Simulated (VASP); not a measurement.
What PBE and r²SCAN cost for ScN2Te3

The system is a crystal of composition ScN2Te3. A run at the r²SCAN level (6 atoms, 6×6×12 k mesh) took 16 min in VASP, with 1 MPI rank on an AMD EPYC (Zen 5).

Cell: 6 atoms, space group P6/mmm, edges of 6.666, 6.666 and 3.174 Å, angles of 90°, 90° and 120°, 20.36 Å³ per atom. Single points with forces and stress, computed with VASP 6.6.1. Settings: a 6×6×12 k mesh; no spin polarisation. Each run used 1 MPI rank on an AMD EPYC (Zen 5).

Method  Basis                       Gap (eV)  Pressure (GPa)  Largest force (eV/Å)  Wall time  Notes
PBE     PAW (N, Sc_sv, Te), 600 eV  none      −0.3            0.006                 4.5 min
r²SCAN  PAW (N, Sc_sv, Te), 660 eV  none      −1.1            0.003                 16 min     also fields on a grid

No ratio is drawn from the two times, since the runs differ in settings. The time of r²SCAN includes a first step with PBE, which took 4.3 min.

Each step of the r²SCAN run was launched with:
    mpirun -np 1 vasp_std > vasp.out

Each time is the wall time of a single run on a shared host, where other jobs can slow it. The results hold for the settings shown, and need not be converged.
